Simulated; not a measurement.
# Ge5Si3O16 at 2 levels of theory: results, times and hardware

The system is a periodic cell of composition Ge5Si3O16. A run at the r²SCAN level (72 atoms, 1×1×1 shifted k mesh) finished in 40 s, on 7 threads of an Arm Neoverse V2. Every run below took under five minutes.

Starting cell: 72 atoms, space group P1, edges of 8.678, 8.678 and 8.418 Å, angles of 90°, 8.81 Å³ per atom. Relaxation of the atoms and part of the cell, run with an electronic-structure code. Further output: populations. Settings: plane waves to 420 eV with PAW; a 1×1×1 shifted k mesh; no spin polarisation; symmetry off. PBEsol took 2.6 min on 7 threads of an Arm Neoverse V2. Result: relaxed volume 8.82 Å³/atom, gap 3.69 eV.

Another cell: 72 atoms, space group P2, edges of 8.681, 8.687 and 8.424 Å, angles of 90°, 8.82 Å³ per atom. Single point with forces, populations and analysis of states, computed with an electronic-structure code. Settings: plane waves to 500 eV with PAW; a 1×1×1 shifted k mesh; no spin polarisation; symmetry off. r²SCAN took 40 s on 7 threads of an Arm Neoverse V2. Result: gap 4.48 eV, largest force 0.119 eV/Å.

The r²SCAN run was launched with `dft run in.yaml --threads 7 --pin off --max-ram 13300MiB --runs-dir r --events-out ev --progress --plain`.

Each time is the wall time of a single run on a shared host, where other jobs can slow it. The program was a development build of December 2026, and later builds may differ in speed. Gaps are read on the k mesh, which can miss the band edges. The 1×1×1 mesh is coarse, and a denser one would cost more. Results belong to these settings; their convergence is not shown here.
